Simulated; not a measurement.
# How long does CCSD(T) take for CH9GeNSi?

CH9GeNSi (SMILES N[SiH2][CH2][GeH3]) has 13 atoms, and is taken here as neutral and with spin multiplicity 1. A run at the CCSD(T)/def2-TZVPP level (278 basis functions) finished in 3.9 min, on 4 threads of an Arm Neoverse V2. Every run below took under five minutes.

Neighbour distances include: Ge–C 1.96 Å, Si–N 1.72 Å, Si–C 1.87 Å, Ge–H 1.54 Å. Single points, run with an electronic-structure code. Each run used 4 threads of an Arm Neoverse V2.

| Method | Basis | Energy (hartree) | Correlation energy (hartree) | HOMO–LUMO gap (eV) | Dipole (D) | Wall time | Notes |
| --- | --- | --- | --- | --- | --- | --- | --- |
| PBE-D4 | def2-TZVPP (278 functions) | −2464.24834 | – | 5.49 | 1.06 | 2.6 s | also forces |
| r²SCAN-D4 | def2-TZVPP (278 functions) | −2464.75401 | – | 6.29 | 1.07 | 5.5 s | also forces |
| B3LYP-D4 | def2-TZVPP (278 functions) | −2464.93947 | – | 7.18 | 1.04 | 5.5 s | also forces |
| PBE0-D4 | def2-TZVPP (278 functions) | −2464.35055 | – | 7.69 | – | 3.4 s |  |
| ωB97X-V | def2-TZVPP (278 functions) | −2464.58387 | – | 12.02 | – | 8.5 s |  |
| B2PLYP | def2-TZVPP (278 functions) | −2464.26749 | – | – | – | 6.0 s | 16 frozen orbitals |
| MP2 | def2-QZVPP (543 functions) | −2463.08416 | −1.08855 | – | – | 34 s | 16 frozen orbitals |
| CCSD(T) | def2-TZVPP (278 functions) | −2462.80615 | −0.86675 | – | – | 3.9 min | 16 frozen orbitals |

On like hardware and at like settings, r²SCAN-D4/def2-TZVPP took about 2.1 times as long as PBE-D4/def2-TZVPP, and B3LYP-D4/def2-TZVPP about 2.1 times. No ratio to PBE-D4/def2-TZVPP is drawn for the other higher levels, since the runs differ in settings.

The CCSD(T)/def2-TZVPP run was launched with `dft run in.yaml --threads 4 --pin off --events-out ev --progress --plain --max-ram 10444MiB`.

Each time is the wall time of a single run on a shared host, where other jobs can slow it. The program was a development build of December 2026, and later builds may differ in speed. Unless noted, its times include a search for a lower state from other starts. The results hold for the settings shown, and need not be converged.
